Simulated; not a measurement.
How long does r²SCAN take for C4H6F2O2S?

C4H6F2O2S (SMILES O=S1(=O)CC(F)CC1F) has 15 atoms, and is taken here as neutral and with spin multiplicity 1. A run at the r²SCAN-D4/def2-SVP level (160 basis functions) took 2.5 s, on 4 threads of an Arm Neoverse V1. Every run below took under ten seconds.

Neighbour distances include: S–O 1.43 to 1.44 Å, C–S 1.83 to 1.85 Å, C–F 1.36 to 1.38 Å, C–C 1.51 to 1.54 Å. Single points, run with an electronic-structure code. Each one ran with 4 threads of an Arm Neoverse V1.

Method     Basis                     Energy (hartree)  Wall time  Notes
r²SCAN-D4  def2-SVP (160 functions)  −903.50109        2.5 s      no search from other starts
HF         STO-3G (55 functions)     −889.67167        0.42 s

No ratio is drawn from the two times, since the runs differ in settings.

The r²SCAN-D4/def2-SVP run was launched with:
    dft run input.yaml --threads 4 --pin off --max-ram 7830MiB --events-out events.jsonl --progress --plain --runs-dir runs

Each time is the wall time of a single run on a shared host, where other jobs can slow it. The times of the program are those of a development build of December 2026. Unless noted, its times include a search for a lower state from other starts. The results hold for the settings shown, and need not be converged.
